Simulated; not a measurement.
# ZrBrF3: results and run times by method

ZrBrF3 has 5 atoms, and is taken here as neutral and with spin multiplicity 3, which need not be its ground state. A run at the CCSD(T)/def2-SVP level (105 basis functions) finished in 2.0 min, on 2 threads of an Arm Neoverse V1. Every run below took under five minutes.

Neighbour distances: Zr–Br 2.50 Å, Zr–F 1.89 Å. Single points, run with an electronic-structure code. Settings: def2-TZVP (181 functions); unrestricted; no search from other starts; core potential. Each run used 4 threads of an Arm Neoverse V2.
- PBE-D4 (started from an earlier run): 10 s; energy −2920.34839 hartree
- r²SCAN-D4 (started from an earlier run): 24 s; energy −2920.88398 hartree
- PBE0-D4: 20 s; energy −2920.40054 hartree

No ratio to PBE-D4 is drawn for r²SCAN-D4 or PBE0-D4, because of different settings or a start from an earlier run.

Another geometry was used too. Neighbour distances: Zr–Br 3.01 Å, Zr–F 1.90 to 1.96 Å. Single points, computed with an electronic-structure code. Settings: unrestricted; core potential. Each one ran with 2 threads of an Arm Neoverse V1.
- MP2 (def2-TZVPP, 197 functions; 12 frozen orbitals): 38 s; energy −2918.94614 hartree, correlation energy −1.32716 hartree
- CCSD(T) (def2-SVP, 105 functions; 12 frozen orbitals): 2.0 min; energy −2917.93794 hartree, correlation energy −1.02517 hartree

No ratio is drawn from the two times, since the runs differ in settings.

The CCSD(T)/def2-SVP run was launched with `dft run input.yaml --threads 2 --pin off --max-ram 5220MiB --events-out events.jsonl --progress --plain --runs-dir runs`.

Times are wall-clock times, each measured once on a shared host, where other jobs can slow it. The times of the program are those of a development build of December 2026. Unless noted, its times include a search for a lower state from other starts. Results belong to these settings; their convergence is not shown here.
